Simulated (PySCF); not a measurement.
C5H11: results and run times by method

C5H11 (SMILES C[CH-]CCC) has 16 atoms, and is taken here with a charge of −1 and with spin multiplicity 1. A run at the PBE0-D3(BJ)/ma-def2-TZVP level (241 basis functions) needed 13 s in PySCF, on 1 thread of an Arm Neoverse V2. Every run below took under five minutes.

Neighbour distances: C–C 1.50 to 1.53 Å, C–H 1.10 to 1.14 Å. Single points, run with PySCF 2.14.0 (with in-house routines). Settings: ma-def2-TZVP (241 functions); density fitting. Each run used 1 thread of an Arm Neoverse V2.

Method       Energy (hartree)  HOMO–LUMO gap (eV)  Wall time
OPBE         −197.07684        0.22                35 s
M06-L        −197.12598        0.55                63 s
PBE0-D3(BJ)  −196.91820        1.59                13 s

At the same numerical settings on the same kind of machine, PBE0-D3(BJ) took about 0.38 times as long as OPBE. A ratio under one can come from fewer iterations or a quieter host. No ratio to OPBE is drawn for M06-L, since the runs differ in settings. The highest filled level lies above zero in at least one run, where the extra charge is then held only by the finite basis.

Times are wall-clock times, each measured once on a host shared with other jobs, which makes it rough. The results hold for the settings shown, and need not be converged.
